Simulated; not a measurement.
# C3H9ClTi: results and run times by method

C3H9ClTi has 14 atoms, and is taken here as neutral and with spin multiplicity 3, which need not be its ground state. A run at the r²SCAN-D4/def2-SVP level (136 basis functions) finished in 4.8 s, on 2 threads of an Intel Xeon 6975P-C (Granite Rapids). Every run below took under ten seconds.

Neighbour distances include: Ti–Cl 2.22 Å, Ti–C 2.22 Å, C–C 1.48 Å, Ti–H 1.68 to 1.71 Å. Single points, computed with an electronic-structure code. Settings: unrestricted. Hardware for each run: 2 threads of an Intel Xeon 6975P-C (Granite Rapids).
- r²SCAN-D4 (def2-SVP, 136 functions; no search from other starts): 4.8 s; energy −1428.79649 hartree
- HF (STO-3G, 51 functions): 0.73 s; energy −1411.78064 hartree

No ratio is drawn from the two times, since the runs differ in settings.

The r²SCAN-D4/def2-SVP run was launched with `dft run input.yaml --threads 2 --pin off --max-ram 6090MiB --events-out events.jsonl --progress --plain --runs-dir runs`.

Times are wall-clock times, each measured once on a host shared with other jobs, which makes it rough. The times of the program are those of a development build of December 2026. Unless noted, its times include a search for a lower state from other starts. The results hold for the settings shown, and need not be converged.
